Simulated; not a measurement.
# The cost of calculations on Si2H2OF

Si2H2OF (SMILES F[SiH]O[SiH]) has 6 atoms, and is taken here as neutral and with spin multiplicity 2. A run at the CCSD(T)/def2-SVP level (74 basis functions) needed 25 s, on 1 thread of an Intel Xeon at 2.5 GHz (Skylake/Cascade Lake).

Neighbour distances: Si–F 1.62 Å, Si–O 1.66 to 1.68 Å, Si–H 1.50 to 1.55 Å. Single points, run with an electronic-structure code. Settings: unrestricted. Hardware for each run: 1 thread of an Intel Xeon at 2.5 GHz (Skylake/Cascade Lake).

| Method | Basis | Energy (hartree) | Correlation energy (hartree) | Dipole (D) | Wall time | Notes |
| --- | --- | --- | --- | --- | --- | --- |
| PBE0 | def2-TZVPD (184 functions) | −754.97271 | – | 0.90 | 38 s | also forces |
| MP2 | def2-TZVPP (174 functions) | −754.16882 | −0.66866 | – | 33 s | 12 frozen orbitals |
| CCSD(T) | def2-SVP (74 functions) | −753.61916 | −0.56372 | – | 25 s | 12 frozen orbitals |

No ratio to PBE0/def2-TZVPD is drawn for MP2/def2-TZVPP or CCSD(T)/def2-SVP, since the runs differ in settings. ⟨S²⟩ of the unrestricted determinant reaches 1.02, against 0.75 for a pure spin state.

Another geometry was used too. Neighbour distances: Si–F 1.63 Å, Si–O 1.61 to 1.63 Å, Si–H 1.45 to 1.49 Å. Single point, run with an electronic-structure code. Settings: def2-SVP (74 functions); unrestricted; no search from other starts. r²SCAN-D4 took 10 s on 1 thread of an Intel Xeon at 2.5 GHz (Skylake/Cascade Lake). Result: energy −754.82173 hartree.

The CCSD(T)/def2-SVP run was launched with `dft run input.yaml --threads 1 --pin off --max-ram 2610MiB --events-out events.jsonl --progress --plain --runs-dir runs`.

Each time is the wall time of a single run on a shared host, where other jobs can slow it. The times of the program are those of a development build of December 2026. Unless noted, its times include a search for a lower state from other starts. The results hold for the settings shown, and need not be converged.
